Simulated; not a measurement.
# C5H3ClO2S at 2 levels of theory: results, times and hardware

C5H3ClO2S (SMILES Oc1cc(=S)c(Cl)co1) has 12 atoms, and is taken here as neutral and with spin multiplicity 1. A run at the r²SCAN-D4/def2-SVP level (149 basis functions) needed 2.6 s, on 4 threads of an Arm Neoverse V1.

Neighbour distances include: C–Cl 1.71 Å, C–S 1.64 Å, C–O 1.34 to 1.35 Å, C–C 1.35 to 1.45 Å. Single points, computed with an electronic-structure code. Each run used 4 threads of an Arm Neoverse V1.

| Method | Basis | Energy (hartree) | Wall time | Notes |
| --- | --- | --- | --- | --- |
| r²SCAN-D4 | def2-SVP (149 functions) | −1200.38830 | 2.6 s | no search from other starts |
| HF | STO-3G (56 functions) | −1184.12593 | 0.28 s |  |

No ratio is drawn from the two times, since the runs differ in settings.

The r²SCAN-D4/def2-SVP run was launched with `dft run input.yaml --threads 4 --pin off --max-ram 7830MiB --events-out events.jsonl --progress --plain --runs-dir runs`.

Each time is the wall time of a single run on a host shared with other jobs, which makes it rough. The times of the program are those of a development build of December 2026. Unless noted, its times include a search for a lower state from other starts. The results hold for the settings shown, and need not be converged.
